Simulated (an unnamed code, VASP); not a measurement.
# Al3Sb2P at 4 levels of theory: results, times and hardware

The system is a crystal of composition Al3Sb2P. A run at the HSE06 level (6 atoms, 4×4×4 k mesh) took 2.6 min in the unnamed code, on 4 threads of an Arm Neoverse V1.

Cell: 6 atoms, space group Imm2, edges of 7.271 Å, angles of 146.4°, 60° and 131.9°, 26.14 Å³ per atom. Single points with forces, stress and bands on a path, computed with the unnamed code. Settings: no spin polarisation. Each run used 4 threads of an Arm Neoverse V1.

| Method | Basis | k mesh | Gap (eV) | Pressure (GPa) | Largest force (eV/Å) | Wall time | Notes |
| --- | --- | --- | --- | --- | --- | --- | --- |
| PBE | PAW, 420 eV | 8×8×8 | 0.90 | 1.2 | 0.061 | 18 s |  |
| r²SCAN | PAW, 500 eV | 8×8×8 | 1.17 | 0.0 | 0.001 | 24 s |  |
| HSE06 | PAW, 420 eV | 4×4×4 | 1.48 | −0.2 | 0.017 | 2.6 min | also fields on a grid |
| PBE0 | PAW, 420 eV | 4×4×4 | 2.13 | −0.3 | 0.017 | 2.5 min |  |

No ratio to PBE is drawn for r²SCAN, HSE06 or PBE0, since the runs differ in settings.

Starting cell: 6 atoms, space group Imm2, edges of 7.320 Å, angles of 146.5°, 60° and 131.8°, 26.67 Å³ per atom. Relaxation of cell and atoms, run with VASP 6.6.1. Settings: plane waves to 550 eV with PAW (Al, P, Sb); a 6×6×6 k mesh; no spin polarisation; r²SCAN. Result: relaxed volume 26.16 Å³/atom, gap 1.14 eV.

r²SCAN includes a first relaxation with PBE.

The HSE06 run was launched with `dft run input.yaml --threads 4 --pin off --max-ram 6451MiB --backend cpu --events-out ev --progress --plain --runs-dir out`.

Each time is the wall time of a single run on a host shared with other jobs, which makes it rough. The times of the unnamed code are those of a development build of December 2026. Gaps are read on the k mesh, which can miss the band edges. Results belong to these settings; their convergence is not shown here.
